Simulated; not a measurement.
# The cost of calculations on Sr4Te4

Sr4Te4 has 8 atoms, and is taken here as neutral and with spin multiplicity 1. A run at the RPA@PBE/def2-TZVP level (332 basis functions) needed 51 s, on 4 threads of an Arm Neoverse V1, building on an earlier run. Every run below took under a minute.

Neighbour distances: Sr–Te 3.04 Å. Single points, run with an electronic-structure code. Settings: def2-TZVP (332 functions); no search from other starts; core potential; started from an earlier run. Hardware for each run: 4 threads of an Arm Neoverse V1.

| Method | Energy (hartree) | Correlation energy (hartree) | HOMO–LUMO gap (eV) | Dipole (D) | Wall time | Notes |
| --- | --- | --- | --- | --- | --- | --- |
| LDA | −1193.44375 | – | 1.81 | – | 6.5 s |  |
| PBE-D4 | −1195.36968 | – | 1.85 | – | 12 s |  |
| r²SCAN-D4 | −1195.88530 | – | 2.39 | 0.02 | 29 s | also forces |
| PBE0-D4 | −1195.43377 | – | 3.28 | – | 29 s |  |
| r²SCAN0-D4 | −1195.70790 | – | 3.59 | – | 38 s |  |
| MP2 | −1192.42718 | −2.48433 | – | – | 31 s | 16 frozen orbitals |
| RPA@PBE | −1193.10986 | −3.25182 | – | – | 51 s | 16 frozen orbitals |

No ratio to PBE-D4 is drawn for the higher levels, because of different settings or a start from an earlier run.

The RPA@PBE run was launched with `dft run in.yaml --threads 4 --pin off --events-out ev --progress --plain --max-ram 4787MiB`.

Each time is the wall time of a single run on a host shared with other jobs, which makes it rough. The times of the program are those of a development build of December 2026. Results belong to these settings; their convergence is not shown here.
